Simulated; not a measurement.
# C2H6O2 at 2 levels of theory: results, times and hardware

C2H6O2 (SMILES C[OH+]C[O]) has 10 atoms, and is taken here with a charge of +1 and with spin multiplicity 2. A run at the r²SCAN-D4/def2-SVP level (86 basis functions) took 2.4 s, on 2 threads of an Arm Neoverse V1. Every run below took under ten seconds.

Neighbour distances: C–O 1.22 to 1.65 Å, O–H 0.98 Å, C–H 1.09 to 1.13 Å. Single points, run with an electronic-structure code. Settings: unrestricted. Hardware for each run: 2 threads of an Arm Neoverse V1.

| Method | Basis | Energy (hartree) | Wall time | Notes |
| --- | --- | --- | --- | --- |
| r²SCAN-D4 | def2-SVP (86 functions) | −229.58608 | 2.4 s | no search from other starts |
| HF | STO-3G (26 functions) | −225.72507 | 0.19 s |  |

No ratio is drawn from the two times, since the runs differ in settings.

The r²SCAN-D4/def2-SVP run was launched with `dft run input.yaml --threads 2 --pin off --max-ram 4350MiB --events-out events.jsonl --progress --plain --runs-dir runs`.

Each time is the wall time of a single run on a shared host, where other jobs can slow it. The times of the program are those of a development build of December 2026. Unless noted, its times include a search for a lower state from other starts. Results belong to these settings; their convergence is not shown here.
